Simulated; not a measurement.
# CH2BBrClIn at 11 levels of theory: results, times and hardware

CH2BBrClIn has 7 atoms, and is taken here as neutral and with spin multiplicity 1. A run at the CCSD(T)/def2-TZVPP level (230 basis functions) finished in 3.7 s, on one NVIDIA H100 GPU and 2 threads of an AMD EPYC 7R13 (Zen 3). Every run below took under a minute.

Neighbour distances include: In–Br 2.93 Å, In–B 2.16 Å, C–Br 1.96 Å, C–Cl 1.71 Å. Single points, computed with an electronic-structure code. Settings: core potential.

| Method | Basis | Energy (hartree) | Correlation energy (hartree) | HOMO–LUMO gap (eV) | Dipole (D) | Wall time | Hardware | Notes |
| --- | --- | --- | --- | --- | --- | --- | --- | --- |
| LDA | def2-TZVPP (230 functions) | −3282.65043 | – | 2.09 | – | 2.6 s | 2 threads, AMD EPYC 7R13 (Zen 3) |  |
| BLYP-D4 | def2-TZVPP (230 functions) | −3288.61015 | – | 2.06 | – | 4.1 s | 2 threads, AMD EPYC 7R13 (Zen 3) |  |
| B97M-V | def2-TZVPP (230 functions) | −3288.07222 | – | 2.29 | – | 13 s | 2 threads, AMD EPYC 7R13 (Zen 3) |  |
| r²SCAN-D4 | def2-TZVPP (230 functions) | −3288.62834 | – | 2.43 | 3.56 | 7.5 s | 2 threads, AMD EPYC 7R13 (Zen 3) | also forces |
| CAM-B3LYP-D4 | def2-TZVPP (230 functions) | −3288.71361 | – | 5.66 | – | 9.0 s | 2 threads, AMD EPYC 7R13 (Zen 3) |  |
| HSE06-D4 | def2-TZVPP (230 functions) | −3288.10617 | – | 2.96 | – | 7.0 s | 2 threads, AMD EPYC 7R13 (Zen 3) |  |
| PBE0-D4 | def2-TZVPP (230 functions) | −3288.11447 | – | 3.70 | – | 6.0 s | 2 threads, AMD EPYC 7R13 (Zen 3) |  |
| B2PLYP | def2-TZVPP (230 functions) | −3287.84832 | – | – | – | 12 s | 2 threads, AMD EPYC 7R13 (Zen 3) | 20 frozen orbitals |
| MP2 | def2-QZVPP (415 functions) | −3286.43647 | −1.56750 | – | – | 5.0 s | 1 × NVIDIA H100 + 2 threads, AMD EPYC 7R13 (Zen 3) | 20 frozen orbitals |
| RPA@PBE | def2-TZVPP (230 functions) | −3286.29352 | −1.56353 | – | – | 9.0 s | 2 threads, AMD EPYC 7R13 (Zen 3) | 20 frozen orbitals |
| CCSD(T) | def2-TZVPP (230 functions) | −3285.89379 | −1.09098 | – | – | 3.7 s | 1 × NVIDIA H100 + 2 threads, AMD EPYC 7R13 (Zen 3) | 20 frozen orbitals |

At the same numerical settings on the same kind of machine, PBE0-D4/def2-TZVPP took about 1.5 times as long as BLYP-D4/def2-TZVPP, B2PLYP/def2-TZVPP about 2.8 times and RPA@PBE/def2-TZVPP about 2.2 times. No ratio to BLYP-D4/def2-TZVPP is drawn for some of the others, because of different hardware or settings or possibly different loads on the hosts.

The CCSD(T)/def2-TZVPP run was launched with `dft run in.yaml --threads 2 --pin off --events-out ev --progress --plain --max-ram 22528MiB --backend cuda --devices 0, --max-vram 18GiB`.

Times are wall-clock times, each measured once on a host shared with other jobs, which makes it rough. Other jobs may have used the GPU too. The program was a development build of December 2026, and later builds may differ in speed. Unless noted, its times include a search for a lower state from other starts. The results hold for the settings shown, and need not be converged.
